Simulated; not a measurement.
# The cost of calculations on SnSiHClF2

SnSiHClF2 (SMILES F[SiH]=[Sn]([F])[Cl]) has 6 atoms, and is taken here as neutral and with spin multiplicity 1. A run at the r²SCAN-D4/def2-SVP level (95 basis functions) finished in 1.8 s, on 1 thread of an Intel Xeon 6975P-C (Granite Rapids). Every run below took under ten seconds.

Neighbour distances include: Sn–Cl 2.38 Å, Sn–Si 2.86 Å, Sn–F 2.11 Å, Si–F 1.64 Å. Single points, run with an electronic-structure code. Hardware for each run: 1 thread of an Intel Xeon 6975P-C (Granite Rapids).

| Method | Basis | Energy (hartree) | HOMO–LUMO gap (eV) | Wall time | Notes |
| --- | --- | --- | --- | --- | --- |
| r²SCAN-D4 | def2-SVP (95 functions) | −1163.90633 | 2.13 | 1.8 s | no search from other starts; core potential |
| HF | STO-3G (56 functions) | −6900.12862 | – | 0.62 s |  |

No cost ratio is given, since the runs differ in settings.

The r²SCAN-D4/def2-SVP run was launched with `dft run input.yaml --threads 1 --pin off --max-ram 2610MiB --events-out events.jsonl --progress --plain --runs-dir runs`.

Each time is the wall time of a single run on a host shared with other jobs, which makes it rough. The program was a development build of December 2026, and later builds may differ in speed. Unless noted, its times include a search for a lower state from other starts. The results hold for the settings shown, and need not be converged.
